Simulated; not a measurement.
# What PBEsol and r²SCAN cost for InGeCl3

The system is a crystal of composition InGeCl3. A relaxation of cell and atoms at the r²SCAN+rVV10 level (10 atoms, 6×6×2 k mesh) needed 1.9 min, on 4 threads of an Arm Neoverse V1. Every run below took under five minutes.

Starting cell: 10 atoms, space group Cmcm, edges of 6.824, 6.824 and 10.101 Å, angles of 90°, 90° and 147°, 25.64 Å³ per atom. Relaxation of cell and atoms, run with an electronic-structure code. Settings: plane waves to 500 eV with PAW; a 6×6×2 k mesh; no spin polarisation. r²SCAN+rVV10 took 1.9 min on 4 threads of an Arm Neoverse V1. Result: relaxed volume 26.00 Å³/atom, gap 2.36 eV.

Starting cell: 10 atoms, space group Cmcm, edges of 7.628, 7.628 and 10.519 Å, angles of 90°, 90° and 145.9°, 34.31 Å³ per atom. Relaxation of cell and atoms, computed with an electronic-structure code. Settings: plane waves to 420 eV with PAW; a 6×6×2 k mesh; no spin polarisation. PBEsol took 76 s on 4 threads of an Arm Neoverse V1. Result: relaxed volume 25.64 Å³/atom, gap 1.99 eV.

The r²SCAN+rVV10 run was launched with `dft run input.yaml --threads 4 --pin off --max-ram 4608MiB --backend cpu --events-out ev --progress --plain --runs-dir out`.

Times are wall-clock times, each measured once on a shared host, where other jobs can slow it. The times of the program are those of a development build of December 2026. Gaps are read on the k mesh, which can miss the band edges. Results belong to these settings; their convergence is not shown here.
